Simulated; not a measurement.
# How long does PBE0 take for TiO4?

TiO4 has 5 atoms, and is taken here with a charge of +1 and with spin multiplicity 2. A run at the PBE0-D4/def2-TZVP level (169 basis functions) finished in 3.8 s, on 4 threads of an Arm Neoverse V1. Every run below took under ten seconds.

Neighbour distances: Ti–O 1.80 to 1.81 Å, O–O 1.43 Å. Single points, run with an electronic-structure code. Settings: def2-TZVP (169 functions); unrestricted; no search from other starts. Each one ran with 4 threads of an Arm Neoverse V1.

| Method | Energy (hartree) | Wall time | Notes |
| --- | --- | --- | --- |
| PBE-D4 | −1149.60157 | 2.4 s | started from an earlier run |
| r²SCAN-D4 | −1149.92358 | 5.5 s | started from an earlier run |
| PBE0-D4 | −1149.54768 | 3.8 s |  |

No ratio to PBE-D4 is drawn for r²SCAN-D4 or PBE0-D4, because of different settings or a start from an earlier run. ⟨S²⟩ of the unrestricted determinant reaches 1.00, against 0.75 for a pure spin state.

The PBE0-D4 run was launched with `dft run in.yaml --threads 4 --pin off --events-out ev --progress --plain --max-ram 4787MiB`.

Times are wall-clock times, each measured once on a host shared with other jobs, which makes it rough. The times of the program are those of a development build of December 2026. The results hold for the settings shown, and need not be converged.
